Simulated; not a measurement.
# How long does PBE0 take for C11H24?

C11H24 has 35 atoms, and is taken here with a charge of +1 and with spin multiplicity 2. A run at the PBE0-D4/def2-SVP level (274 basis functions) needed 58 s, on 4 threads of an Arm Neoverse V2. Every run below took under five minutes.

Neighbour distances: C–C 1.53 to 1.54 Å, C–H 1.11 to 1.12 Å. Single points, computed with an electronic-structure code. Settings: def2-SVP (274 functions); unrestricted; no search from other starts. Hardware for each run: 4 threads of an Arm Neoverse V2.
- PBE-D4 (started from an earlier run): 28 s; energy −432.38779 hartree
- PBE0-D4: 58 s; energy −432.46118 hartree
- r²SCAN0-D4 (started from an earlier run): 87 s; energy −432.66469 hartree

No ratio to PBE-D4 is drawn for PBE0-D4 or r²SCAN0-D4, because of different settings or a start from an earlier run.

The PBE0-D4 run was launched with `dft run in.yaml --threads 4 --pin off --events-out ev --progress --plain --max-ram 6963MiB`.

Times are wall-clock times, each measured once on a shared host, where other jobs can slow it. The times of the program are those of a development build of December 2026. The results hold for the settings shown, and need not be converged.
